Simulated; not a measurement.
How long does r²SCAN take for C2H6ClLiSi?

C2H6ClLiSi (SMILES C[Si+](C)[Li-][Cl]) has 11 atoms, and is taken here as neutral and with spin multiplicity 1. A run at the r²SCAN-D4/def2-SVP level (103 basis functions) took 2.4 s, on 2 threads of an Arm Neoverse V1.

Neighbour distances: Si–C 1.92 Å, Li–Cl 2.06 Å, Li–Si 2.54 Å, C–H 1.09 Å. Single points, computed with an electronic-structure code. Hardware for each run: 2 threads of an Arm Neoverse V1.

Method     Basis                     Energy (hartree)  Wall time  Notes
r²SCAN-D4  def2-SVP (103 functions)  −836.68043        2.4 s      no search from other starts
HF         STO-3G (39 functions)     −825.92728        0.16 s

No ratio is drawn from the two times, since the runs differ in settings.

The r²SCAN-D4/def2-SVP run was launched with:
    dft run input.yaml --threads 2 --pin off --max-ram 4350MiB --events-out events.jsonl --progress --plain --runs-dir runs

Each time is the wall time of a single run on a host shared with other jobs, which makes it rough. The program was a development build of December 2026, and later builds may differ in speed. Unless noted, its times include a search for a lower state from other starts. Results belong to these settings; their convergence is not shown here.
